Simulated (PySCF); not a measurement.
# Timings for C10H11Ce: PBE, PBE0 and more

C10H11Ce has 22 atoms, and is taken here as neutral and with spin multiplicity 1. A run at the PBE0 level (228 basis functions) took 26 s in PySCF, on 4 threads of an Arm Neoverse V1, building on an earlier run. Every run below took under a minute.

Neighbour distances: Ce–C 2.81 to 2.82 Å, C–C 1.42 to 1.43 Å, Ce–H 2.14 Å, C–H 1.09 Å. Single points with forces, run with PySCF 2.14.0. Settings: Ce lcecp-1-SVP with ECP47, C def2-SVP, H def2-SVP (228 functions); density fitting; one f electron in the core, outside the multiplicity; started from an earlier run. Each run used 4 threads of an Arm Neoverse V1.
- BLYP: 24 s; energy −419.43370 hartree, HOMO–LUMO gap 2.47 eV, dipole 2.40 D
- PBE: 24 s; energy −419.18322 hartree, HOMO–LUMO gap 2.53 eV, dipole 2.33 D
- PBE0: 26 s; energy −419.21687 hartree, HOMO–LUMO gap 4.42 eV, dipole 2.39 D
- TPSSh: 37 s; energy −419.73210 hartree, HOMO–LUMO gap 3.62 eV, dipole 2.45 D

No ratio to PBE is drawn for PBE0 or TPSSh, because of a start from an earlier run.

The PBE0 run was launched with `OMP_NUM_THREADS=4 python run.py`.

Each time is the wall time of a single run on a shared host, where other jobs can slow it. The results hold for the settings shown, and need not be converged.
